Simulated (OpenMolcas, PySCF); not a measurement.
CHAlFN at 2 levels of theory: results, times and hardware

CHAlFN (SMILES N#[C][AlH][F]) has 5 atoms, and is taken here as neutral and with spin multiplicity 1. A run at the CCSD(T)/Roos-DZ level (105 basis functions) took 49 s in PySCF, on 1 thread of an Arm Neoverse V2.

Neighbour distances: Al–F 1.65 Å, Al–C 1.94 Å, C–N 1.14 Å, Al–H 1.55 Å. Single point, run with PySCF 2.14.0. Settings: Roos-DZ (105 functions). CCSD(T) (8 frozen orbitals) took 49 s on 1 thread of an Arm Neoverse V2. Result: energy −435.05468 hartree, correlation energy −0.62680 hartree.

Another geometry was used too. Neighbour distances: Al–F 1.64 Å, Al–C 1.97 Å, C–N 1.15 Å, Al–H 1.52 Å. Single point, run with OpenMolcas 26.06. Settings: ANO-L-MB (25 functions), HF on 1 thread of an AMD EPYC 9R45 (Zen 5). Result: energy −434.08365 hartree, HOMO–LUMO gap 13.98 eV, dipole 3.25 D.

The CCSD(T)/Roos-DZ run was launched with:
    OMP_NUM_THREADS=1 python run.py

Each time is the wall time of a single run on a host shared with other jobs, which makes it rough. Results belong to these settings; their convergence is not shown here.
